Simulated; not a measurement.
# C4H7F3 at 11 levels of theory: results, times and hardware

C4H7F3 (SMILES CC(F)(CF)CF) has 14 atoms, and is taken here as neutral and with spin multiplicity 1. A run at the CCSD(T)/def2-SVP level (133 basis functions) finished in 24 s, on 4 threads of an Arm Neoverse V2. Every run below took under a minute.

Neighbour distances: C–F 1.38 to 1.39 Å, C–C 1.51 to 1.52 Å, C–H 1.09 Å. Single points, run with an electronic-structure code. Each one ran with 4 threads of an Arm Neoverse V2.

| Method | Basis | Energy (hartree) | Correlation energy (hartree) | HOMO–LUMO gap (eV) | Dipole (D) | Wall time | Notes |
| --- | --- | --- | --- | --- | --- | --- | --- |
| LDA | def2-TZVPP (315 functions) | −452.98932 | – | 7.64 | – | 2.2 s |  |
| revPBE-D4 | def2-TZVPP (315 functions) | −456.23138 | – | 7.69 | – | 2.7 s |  |
| B97M-V | def2-TZVPP (315 functions) | −456.25073 | – | 8.39 | – | 13 s |  |
| r²SCAN-D4 | def2-TZVPP (315 functions) | −456.13910 | – | 8.73 | 2.85 | 7.0 s | also forces |
| HSE06-D4 | def2-TZVPP (315 functions) | −455.86510 | – | 9.41 | – | 4.7 s |  |
| LC-ωPBE | def2-TZVPP (315 functions) | −456.10079 | – | 15.05 | – | 3.6 s |  |
| PBE0-D4 | def2-TZVPP (315 functions) | −455.88718 | – | 10.19 | – | 4.3 s |  |
| PBE-QIDH | def2-TZVPP (315 functions) | −455.82309 | – | – | – | 9.0 s | 7 frozen orbitals |
| MP2 | def2-TZVPP (315 functions) | −455.47515 | −1.42619 | – | – | 6.5 s | 7 frozen orbitals |
| RPA@PBE | def2-TZVPP (315 functions) | −456.20807 | −2.23861 | – | – | 10 s | 7 frozen orbitals |
| CCSD(T) | def2-SVP (133 functions) | −454.68924 | −1.18941 | – | – | 24 s | 7 frozen orbitals |

At the same numerical settings on the same kind of machine, PBE-QIDH/def2-TZVPP took about 4.2 times as long as LDA/def2-TZVPP, MP2/def2-TZVPP about 3.0 times and RPA@PBE/def2-TZVPP about 4.6 times. No ratio to LDA/def2-TZVPP is drawn for r²SCAN-D4/def2-TZVPP or CCSD(T)/def2-SVP, since the runs differ in settings.

The CCSD(T)/def2-SVP run was launched with `dft run in.yaml --threads 4 --pin off --events-out ev --progress --plain --max-ram 11315MiB`.

Times are wall-clock times, each measured once on a shared host, where other jobs can slow it. The times of the program are those of a development build of December 2026. Unless noted, its times include a search for a lower state from other starts. Results belong to these settings; their convergence is not shown here.
